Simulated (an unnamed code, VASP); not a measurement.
# Timings for Cd27AsS26: PBE and r²SCAN

The system is a supercell of composition Cd27AsS26 with a charge of −1 per cell. A run at the r²SCAN level (54 atoms, 2×2×2 k mesh) finished in 11 min in VASP, on one NVIDIA H100 GPU and 4 MPI ranks on an AMD EPYC 7R13 (Zen 3).

Cell: 54 atoms, edges of 12.374 Å, angles of 60°, 24.81 Å³ per atom. Single point with forces, stress and field gradients, run with VASP 6.6.1. Settings: plane waves to 440 eV with PAW (As, Cd, S); a 2×2×2 k mesh; no spin polarisation. r²SCAN took 11 min on one NVIDIA H100 GPU and 4 MPI ranks on an AMD EPYC 7R13 (Zen 3). Result: largest force 0.074 eV/Å.

The time of r²SCAN includes a first step with PBE, which took 4.9 min. A busy host probably lengthened the run of r²SCAN.

Starting cell: 54 atoms, edges of 12.374 Å, angles of 60°, 24.81 Å³ per atom. Its atoms' positions may differ from those above. Relaxation of the atoms, run with the unnamed code. Further output: populations, fields on a grid and field gradients. Settings: plane waves to 420 eV with PAW; a 2×2×2 k mesh; no spin polarisation. PBE result: gap 0.60 eV.

Each step of the r²SCAN run was launched with `mpirun -np 4 vasp_std > vasp.out`.

Each time is the wall time of a single run on a shared host, where other jobs can slow it. Other jobs may have used the GPU too. Gaps lie between the cell's highest filled and lowest empty level on the k mesh. Results belong to these settings; their convergence is not shown here.
